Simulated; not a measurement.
# LaPt2Si2: results and run times by method

The system is a crystal of composition LaPt2Si2. A run at the HSE06 level (5 atoms, 8×8×8 k mesh) needed 4.5 min, on 4 threads of an Intel Xeon Platinum 8259CL (Cascade Lake).

Cell: 5 atoms, space group I4/mmm, edges of 5.858 Å, angles of 136.9°, 136.9° and 62.6°, 18.55 Å³ per atom. Single points with forces, stress, populations and fields on a grid, run with an electronic-structure code. Settings: no spin polarisation. Each one ran with 4 threads of an Intel Xeon Platinum 8259CL (Cascade Lake).
- PBE (plane waves to 420 eV with PAW; 10×10×10 mesh; also bands on a path, DOS and Bader charges): 40 s; no gap, pressure 0.0 GPa, largest force 0.001 eV/Å
- r²SCAN (plane waves to 500 eV with PAW; 10×10×10 mesh): 14 s; no gap, pressure −1.9 GPa, largest force 0.213 eV/Å
- HSE06 (plane waves to 420 eV with PAW; 8×8×8 mesh): 4.5 min; no gap, pressure −3.0 GPa, largest force 0.275 eV/Å

No ratio to PBE is drawn for r²SCAN or HSE06, since the runs differ in settings.

Starting cell: 5 atoms, space group I4/mmm, edges of 5.774 Å, angles of 136.4°, 136.4° and 63.3°, 18.06 Å³ per atom. Relaxations of cell and atoms, computed with an electronic-structure code. Settings: an 8×8×8 k mesh; no spin polarisation. Each one ran with 2 threads of an Intel Xeon Platinum 8259CL (Cascade Lake).
- PBE (plane waves to 420 eV with PAW (an earlier set)): 45 s; relaxed volume 18.54 Å³/atom, no gap
- r²SCAN (plane waves to 500 eV with PAW (an earlier set)): 81 s; relaxed volume 18.35 Å³/atom, no gap

No ratio is drawn from the two times, since the runs differ in settings.

Starting cell: 5 atoms, space group I4/mmm, edges of 5.790 Å, angles of 136.5°, 136.5° and 63.3°, 18.19 Å³ per atom. Relaxation at fixed volume, run with an electronic-structure code. Settings: plane waves to 420 eV with PAW; an 8×8×8 k mesh; no spin polarisation. HSE06 took 14 min on 4 threads of an AMD EPYC 7B13 (Zen 3). Result: no gap.

The HSE06 (single point) run was launched with `dft run input.yaml --threads 4 --pin off --max-ram 8192MiB --backend cpu --events-out ev --progress --plain --runs-dir out`.

Times are wall-clock times, each measured once on a host shared with other jobs, which makes it rough. The times of the program are those of a development build of December 2026. The results hold for the settings shown, and need not be converged.
